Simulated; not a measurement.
What ωB97M-V and CCSD(T) cost for C3H5ClS

C3H5ClS (SMILES C=C(Cl)SC) has 10 atoms, and is taken here as neutral and with spin multiplicity 3, which need not be its ground state. A run at the CCSD(T)/def2-mTZVPP level (136 basis functions) needed 48 s, on 4 threads of an AMD EPYC 9R14 (Zen 4).

Neighbour distances: C–Cl 1.74 Å, C–S 1.75 to 1.80 Å, C–C 1.33 Å, C–H 1.08 to 1.09 Å. Single points, computed with an electronic-structure code. Settings: unrestricted. Hardware for each run: 4 threads of an AMD EPYC 9R14 (Zen 4).

Method   Basis                        Energy (hartree)  Correlation energy (hartree)  Wall time  Notes
ωB97M-V  6-31G* (88 functions)        −975.39795        –                             3.8 s      density fitting
CCSD(T)  def2-mTZVPP (136 functions)  −974.22666        −0.78267                      48 s       13 frozen orbitals

No cost ratio is given, since the runs differ in settings.

The CCSD(T)/def2-mTZVPP run was launched with:
    dft run in.yaml --threads 4 --pin off --events-out ev --progress --plain --max-ram 10444MiB

Each time is the wall time of a single run on a shared host, where other jobs can slow it. The times of the program are those of a development build of December 2026. Unless noted, its times include a search for a lower state from other starts. Results belong to these settings; their convergence is not shown here.
